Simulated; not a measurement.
# PdF2: results and run times by method

PdF2 has 3 atoms, and is taken here with a charge of −1 and with spin multiplicity 2. A run at the CCSD(T)/def2-TZVPD level (120 basis functions) needed 21 s, on 4 threads of an Arm Neoverse V2, building on an earlier run.

Neighbour distances: Pd–F 1.90 Å. Single points, run with an electronic-structure code. Settings: def2-TZVPD (120 functions); unrestricted; core potential. Each one ran with 4 threads of an Arm Neoverse V2.
- PBE-D4 (no search from other starts; started from an earlier run): 7.0 s; energy −327.60629 hartree
- r²SCAN-D4 (no search from other starts; started from an earlier run): 25 s; energy −327.73096 hartree
- PBE0-D4: 11 s; energy −327.56326 hartree
- CCSD(T) (2 frozen orbitals; no search from other starts; started from an earlier run): 21 s; energy −327.07864 hartree, correlation energy −1.00203 hartree

No ratio to PBE-D4 is drawn for r²SCAN-D4, PBE0-D4 or CCSD(T), because of different settings or a start from an earlier run. The highest filled level lies above zero in at least one run, where the extra charge is then held only by the finite basis.

The CCSD(T) run was launched with `dft run in.yaml --threads 4 --pin off --events-out ev --progress --plain --max-ram 3916MiB`.

Times are wall-clock times, each measured once on a shared host, where other jobs can slow it. The program was a development build of December 2026, and later builds may differ in speed. Unless noted, its times include a search for a lower state from other starts. The results hold for the settings shown, and need not be converged.
